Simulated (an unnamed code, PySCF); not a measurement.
# How long does CCSD(T) take for C5H8SSe?

C5H8SSe (SMILES SC1CC=C[Se]C1) has 15 atoms, and is taken here as neutral and with spin multiplicity 1. A run at the CCSD(T)/def2-SVP level (160 basis functions) needed 63 s in the unnamed code, on 4 threads of an Arm Neoverse V1.

Neighbour distances include: C–Se 1.90 to 1.98 Å, C–S 1.85 Å, C–C 1.34 to 1.53 Å, S–H 1.35 Å. Single points, computed with the unnamed code. Hardware for each run: 4 threads of an Arm Neoverse V1.

| Method | Basis | Energy (hartree) | Correlation energy (hartree) | Wall time | Notes |
| --- | --- | --- | --- | --- | --- |
| MP2 | def2-TZVPP (357 functions) | −2992.70924 | −1.28146 | 16 s | 19 frozen orbitals |
| CCSD(T) | def2-SVP (160 functions) | −2991.93243 | −1.15360 | 63 s | 19 frozen orbitals |

No cost ratio is given, since the runs differ in settings.

Another geometry was used too. Neighbour distances include: C–Se 1.89 to 1.97 Å, C–S 1.85 Å, C–C 1.33 to 1.52 Å, S–H 1.33 Å. TDDFT calculation with polarisability and fields on a grid, run with PySCF 2.14.0 (with in-house routines). Settings: def2-SVPD (232 functions); density fitting; PBE0 (6 singlets and 2 triplets). Result: lowest singlet excitation 4.47 eV, HOMO–LUMO gap 5.76 eV.

Neighbour distances include: C–Se 1.89 to 1.97 Å, C–S 1.85 Å, C–C 1.33 to 1.52 Å, S–H 1.33 Å. Single point, computed with the unnamed code. Settings: def2-SVP (160 functions); no search from other starts. r²SCAN-D4 took 3.3 s on 4 threads of an Arm Neoverse V1. Result: energy −2994.36327 hartree.

The CCSD(T)/def2-SVP run was launched with `dft run input.yaml --threads 4 --pin off --max-ram 7830MiB --events-out events.jsonl --progress --plain --runs-dir runs`.

Each time is the wall time of a single run on a host shared with other jobs, which makes it rough. The unnamed code was a development build of December 2026, and later builds may differ in speed. Unless noted, its times include a search for a lower state from other starts. The results hold for the settings shown, and need not be converged.
